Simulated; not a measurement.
# What HF and r²SCAN cost for C2H7Sn

C2H7Sn has 10 atoms, and is taken here as neutral and with spin multiplicity 2. A run at the r²SCAN-D4/def2-SVP level (89 basis functions) finished in 6.0 s, on 2 threads of an Intel Xeon at 2.5 GHz (Skylake/Cascade Lake). Every run below took under ten seconds.

Neighbour distances: C–C 1.32 Å, Sn–H 1.80 to 1.83 Å, C–H 1.08 Å. No bond of normal length joins C2H4 and SnH3, which come within 3.25 Å. Single points, run with an electronic-structure code. Settings: unrestricted. Hardware for each run: 2 threads of an Intel Xeon at 2.5 GHz (Skylake/Cascade Lake).

| Method | Basis | Energy (hartree) | Wall time | Notes |
| --- | --- | --- | --- | --- |
| r²SCAN-D4 | def2-SVP (89 functions) | −294.57499 | 6.0 s | no search from other starts; core potential |
| HF | STO-3G (44 functions) | −6042.03968 | 3.3 s |  |

No ratio is drawn from the two times, since the runs differ in settings. ⟨S²⟩ of the unrestricted determinant reaches 1.01, against 0.75 for a pure spin state.

The r²SCAN-D4/def2-SVP run was launched with `dft run input.yaml --threads 2 --pin off --max-ram 4350MiB --events-out events.jsonl --progress --plain --runs-dir runs`.

Each time is the wall time of a single run on a host shared with other jobs, which makes it rough. The times of the program are those of a development build of December 2026. Unless noted, its times include a search for a lower state from other starts. The results hold for the settings shown, and need not be converged.
